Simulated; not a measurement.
CH5InO2Si: results and run times by method

CH5InO2Si (SMILES O=[CH][InH][SiH2]O) has 10 atoms, and is taken here as neutral and with spin multiplicity 1. A run at the CCSD(T)/def2-TZVPP level (255 basis functions) needed 4.9 min, on 4 threads of an Arm Neoverse V1. Every run below took under ten minutes.

Neighbour distances include: In–Si 2.58 Å, In–C 2.26 Å, Si–O 1.64 Å, C–O 1.21 Å. Single points, computed with an electronic-structure code. Settings: core potential. Each run used 4 threads of an Arm Neoverse V1.

Method     Basis                       Energy (hartree)  Correlation energy (hartree)  HOMO–LUMO gap (eV)  Dipole (D)  Wall time  Notes
BLYP-D4    def2-TZVPP (255 functions)  −671.21135        –                             1.56                –           3.1 s
revPBE-D4  def2-TZVPP (255 functions)  −671.23043        –                             1.63                –           2.8 s
B97M-V     def2-TZVPP (255 functions)  −671.15941        –                             1.91                –           12 s
r²SCAN-D4  def2-TZVPP (255 functions)  −671.22569        –                             1.94                2.90        6.5 s      also forces
BHLYP-D4   def2-TZVPP (255 functions)  −671.10826        –                             5.49                –           4.1 s
HSE06-D4   def2-TZVPP (255 functions)  −670.93361        –                             2.85                –           4.5 s
PBE0-D4    def2-TZVPP (255 functions)  −670.95095        –                             3.61                –           3.9 s
B2PLYP     def2-TZVPP (255 functions)  −670.81083        –                             –                   –           8.0 s      12 frozen orbitals
MP2        def2-QZVPP (473 functions)  −670.04131        −1.28409                      –                   –           31 s       12 frozen orbitals
RPA@PBE    def2-TZVPP (255 functions)  −670.28473        −1.62429                      –                   –           9.5 s      12 frozen orbitals
CCSD(T)    def2-TZVPP (255 functions)  −669.84129        −1.10322                      –                   –           4.9 min    12 frozen orbitals

At the same numerical settings on the same kind of machine, B2PLYP/def2-TZVPP took about 2.6 times as long as BLYP-D4/def2-TZVPP, RPA@PBE/def2-TZVPP about 3.1 times and CCSD(T)/def2-TZVPP about 94 times. No ratio to BLYP-D4/def2-TZVPP is drawn for r²SCAN-D4/def2-TZVPP or MP2/def2-QZVPP, since the runs differ in settings.

The CCSD(T)/def2-TZVPP run was launched with:
    dft run in.yaml --threads 4 --pin off --events-out ev --progress --plain --max-ram 10444MiB

Times are wall-clock times, each measured once on a shared host, where other jobs can slow it. The program was a development build of December 2026, and later builds may differ in speed. Unless noted, its times include a search for a lower state from other starts. Results belong to these settings; their convergence is not shown here.
